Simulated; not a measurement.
# Timings for Ag3Ga: PBE, r²SCAN and more

The system is a crystal of composition Ag3Ga. A run at the r²SCAN level (8 atoms, 9×9×8 k mesh) finished in 50 s, on 2 threads of an Arm Neoverse V2. Every run below took under a minute.

Cell: 8 atoms, space group P6_3/mmc, edges of 5.786, 5.786 and 4.674 Å, angles of 90°, 90° and 120°, 16.94 Å³ per atom. Single points with forces and stress, run with an electronic-structure code. Settings: no spin polarisation.
- PBE (plane waves to 420 eV with PAW; 6×6×4 mesh): 13 s on 1 thread of an Arm Neoverse V1; no gap, pressure 3.2 GPa, largest force 0.033 eV/Å
- PBEsol (plane waves to 500 eV with PAW; 9×9×8 mesh; also Bader charges and fields on a grid): 44 s on 2 threads of an Arm Neoverse V2; no gap, pressure −3.4 GPa, largest force 0.007 eV/Å
- r²SCAN (plane waves to 500 eV with PAW; 9×9×8 mesh; also Bader charges and fields on a grid): 50 s on 2 threads of an Arm Neoverse V2; no gap, pressure −0.1 GPa, largest force 0.003 eV/Å

No ratio to PBE is drawn for r²SCAN, since the runs differ in hardware and settings.

The r²SCAN run was launched with `dft run input.yaml --threads 2 --pin off --max-ram 4096MiB --backend cpu --events-out ev --progress --plain --runs-dir out`.

Times are wall-clock times, each measured once on a host shared with other jobs, which makes it rough. The program was a development build of December 2026, and later builds may differ in speed. Results belong to these settings; their convergence is not shown here.
